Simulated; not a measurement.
Timings for InHSeOCl: r²SCAN, CCSD(T) and more

InHSeOCl (SMILES [OH][In]([Cl])[Se]) has 5 atoms, and is taken here as neutral and with spin multiplicity 2. A run at the CCSD(T)/def2-SVP level (95 basis functions) needed 28 s, on 2 threads of an Intel Xeon Platinum 8375C (Ice Lake).

Neighbour distances: In–Se 2.49 Å, In–Cl 2.36 Å, In–O 1.99 Å, O–H 0.97 Å. Single points, run with an electronic-structure code. Settings: unrestricted; core potential. Each one ran with 2 threads of an Intel Xeon Platinum 8375C (Ice Lake).

Method   Basis                       Energy (hartree)  Correlation energy (hartree)  Dipole (D)  Wall time  Notes
PBE0     def2-TZVPD (208 functions)  −3127.32977       –                             0.69        33 s       also forces
MP2      def2-TZVPP (185 functions)  −3125.09545       −0.94225                      –           31 s       19 frozen orbitals
CCSD(T)  def2-SVP (95 functions)     −3124.23637       −0.64734                      –           28 s       19 frozen orbitals

No ratio to PBE0/def2-TZVPD is drawn for MP2/def2-TZVPP or CCSD(T)/def2-SVP, since the runs differ in settings.

Another geometry was used too. Neighbour distances: In–Se 2.50 Å, In–Cl 2.31 Å, In–O 1.96 Å, O–H 0.96 Å. Single point, run with an electronic-structure code. Settings: def2-SVP (95 functions); unrestricted; no search from other starts; core potential. r²SCAN-D4 took 3.9 s on 2 threads of an Intel Xeon Platinum 8375C (Ice Lake). Result: energy −3127.28397 hartree.

The CCSD(T)/def2-SVP run was launched with:
    dft run input.yaml --threads 2 --pin off --max-ram 4350MiB --events-out events.jsonl --progress --plain --runs-dir runs

Each time is the wall time of a single run on a host shared with other jobs, which makes it rough. The times of the program are those of a development build of December 2026. Unless noted, its times include a search for a lower state from other starts. The results hold for the settings shown, and need not be converged.
